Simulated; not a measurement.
# How long does B3LYP take for CH4BCl?

CH4BCl has 7 atoms, and is taken here as neutral and with spin multiplicity 1. A geometry optimisation at the B3LYP-D4/def2-SVP level (66 basis functions) finished in 51 s, on 1 thread of an Arm Neoverse V2. Every run below took under a minute.

Neighbour distances at the start: B–C 1.53 Å, Cl–H 1.34 Å, C–H 1.11 Å. No bond of normal length joins CH3B and HCl, which come within 2.38 Å. Geometry optimisation, run with an electronic-structure code. Settings: def2-SVP (66 functions). B3LYP-D4 took 51 s on 1 thread of an Arm Neoverse V2. Result: energy −525.43419 hartree, dipole 1.21 D.

Neighbour distances at the start: B–C 1.53 Å, Cl–H 1.34 Å, C–H 1.10 to 1.11 Å. No bond of normal length joins CH3B and HCl, which come within 2.38 Å. Geometry optimisation, computed with an electronic-structure code. Settings: def2-SVP (66 functions). r²SCAN took 37 s on 1 thread of an AMD EPYC 7R43 (Zen 3). Result: energy −525.33273 hartree, dipole 1.35 D.

The B3LYP-D4 run was launched with `dft run input.yaml --threads 1 --pin off --max-ram 2048MiB --backend cpu --events-out ev --progress --plain --runs-dir out`.

Each time is the wall time of a single run on a shared host, where other jobs can slow it. The times of the program are those of a development build of December 2026. Unless noted, its times include a search for a lower state from other starts. Results belong to these settings; their convergence is not shown here.
